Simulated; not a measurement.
# Si2H3OF at 6 levels of theory: results, times and hardware

Si2H3OF has 7 atoms, and is taken here as neutral and with spin multiplicity 1. A run at the CCSD(T)/def2-TZVPP level (188 basis functions) took 45 s, on 2 threads of an Arm Neoverse V2. Every run below took under a minute.

Neighbour distances include: Si–Si 2.22 Å, Si–F 1.59 Å, Si–O 1.63 Å, Si–H 1.54 to 1.64 Å. Single points, run with an electronic-structure code. Settings: def2-TZVPP (188 functions). Hardware for each run: 2 threads of an Arm Neoverse V2.

| Method | Energy (hartree) | Correlation energy (hartree) | HOMO–LUMO gap (eV) | Wall time | Notes |
| --- | --- | --- | --- | --- | --- |
| PBE-D4 | −755.54585 | – | – | 1.9 s |  |
| r²SCAN-D4 | −755.88135 | – | – | 4.1 s |  |
| B3LYP-D4 | −756.05918 | – | – | 2.7 s |  |
| PBE0-D4 | −755.59406 | – | 6.27 | 2.7 s |  |
| ωB97M-V | −755.92284 | – | – | 8.5 s |  |
| CCSD(T) | −754.83743 | −0.78255 | – | 45 s | 12 frozen orbitals |

On like hardware and at like settings, r²SCAN-D4 took about 2.2 times as long as PBE-D4, ωB97M-V about 4.5 times and CCSD(T) about 23 times.

The CCSD(T) run was launched with `dft run in.yaml --threads 2 --pin off --events-out ev --progress --plain --max-ram 4352MiB`.

Each time is the wall time of a single run on a shared host, where other jobs can slow it. The times of the program are those of a development build of December 2026. Unless noted, its times include a search for a lower state from other starts. The results hold for the settings shown, and need not be converged.
